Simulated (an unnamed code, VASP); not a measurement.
Timings for CsTlCl2: PBEsol and r²SCAN

The system is a crystal of composition CsTlCl2. A relaxation of cell and atoms at the r²SCAN+rVV10 level (8 atoms, 6×6×6 k mesh) took 2.3 min in the unnamed code, on 4 threads of an Arm Neoverse N1.

Starting cell: 8 atoms, space group I4_1/amd, edges of 8.092 Å, angles of 131.6°, 131.6° and 70.9°, 36.28 Å³ per atom. Relaxation of cell and atoms, computed with the unnamed code. Further output: fields on a grid. Settings: plane waves to 500 eV with PAW; a 6×6×6 k mesh; no spin polarisation. r²SCAN+rVV10 took 2.3 min on 4 threads of an Arm Neoverse N1. Result: relaxed volume 36.72 Å³/atom, gap 4.03 eV.

The cell is the same as at the start above. Single point with forces and stress, computed with VASP 6.6.1. Settings: plane waves to 500 eV with PAW (Cl, Cs_sv, Tl_d); a 4×4×4 k mesh; no spin polarisation; PBEsol. Result: gap 3.58 eV, pressure 0.0 GPa, largest force 0.007 eV/Å.

The r²SCAN+rVV10 run was launched with:
    dft run input.yaml --threads 4 --pin off --max-ram 4608MiB --backend cpu --events-out ev --progress --plain --runs-dir out

Each time is the wall time of a single run on a shared host, where other jobs can slow it. The unnamed code was a development build of December 2026, and later builds may differ in speed. Gaps are read on the k mesh, which can miss the band edges. The results hold for the settings shown, and need not be converged.
